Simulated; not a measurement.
# What LDA and CCSD(T) cost for CH7AlGeO

CH7AlGeO (SMILES [OH][AlH][CH2][GeH3]) has 11 atoms, and is taken here as neutral and with spin multiplicity 1. A run at the CCSD(T)/def2-TZVPP level (250 basis functions) needed 2.7 min, on 4 threads of an Arm Neoverse V2. Every run below took under five minutes.

Neighbour distances include: Ge–C 1.96 Å, Al–O 1.70 Å, Al–C 1.94 Å, Ge–H 1.54 Å. Single points, run with an electronic-structure code. Hardware for each run: 4 threads of an Arm Neoverse V2.

| Method | Basis | Energy (hartree) | Correlation energy (hartree) | HOMO–LUMO gap (eV) | Dipole (D) | Wall time | Notes |
| --- | --- | --- | --- | --- | --- | --- | --- |
| LDA | def2-TZVPP (250 functions) | −2431.91292 | – | 5.07 | – | 1.2 s |  |
| revPBE-D4 | def2-TZVPP (250 functions) | −2436.84819 | – | 5.32 | – | 2.0 s |  |
| B97M-V | def2-TZVPP (250 functions) | −2436.62200 | – | 5.74 | – | 9.0 s |  |
| r²SCAN-D4 | def2-TZVPP (250 functions) | −2436.98636 | – | 5.85 | 1.05 | 5.5 s | also forces |
| HSE06-D4 | def2-TZVPP (250 functions) | −2436.56528 | – | 6.48 | – | 3.5 s |  |
| LC-ωPBE | def2-TZVPP (250 functions) | −2436.66462 | – | 11.95 | – | 2.6 s |  |
| PBE0-D4 | def2-TZVPP (250 functions) | −2436.57779 | – | 7.25 | – | 3.2 s |  |
| B2PLYP | def2-TZVPP (250 functions) | −2436.50918 | – | – | – | 5.5 s | 16 frozen orbitals |
| MP2 | def2-QZVPP (483 functions) | −2435.32775 | −1.06748 | – | – | 22 s | 16 frozen orbitals |
| RPA@PBE | def2-TZVPP (250 functions) | −2435.40503 | −1.26325 | – | – | 6.0 s | 16 frozen orbitals |
| CCSD(T) | def2-TZVPP (250 functions) | −2435.03476 | −0.82967 | – | – | 2.7 min | 16 frozen orbitals |

With matching settings and hardware, B2PLYP/def2-TZVPP took about 4.4 times as long as LDA/def2-TZVPP, RPA@PBE/def2-TZVPP about 4.8 times and CCSD(T)/def2-TZVPP about 130 times. No ratio to LDA/def2-TZVPP is drawn for r²SCAN-D4/def2-TZVPP or MP2/def2-QZVPP, since the runs differ in settings.

The CCSD(T)/def2-TZVPP run was launched with `dft run in.yaml --threads 4 --pin off --events-out ev --progress --plain --max-ram 10444MiB`.

Each time is the wall time of a single run on a shared host, where other jobs can slow it. The times of the program are those of a development build of December 2026. Unless noted, its times include a search for a lower state from other starts. Results belong to these settings; their convergence is not shown here.
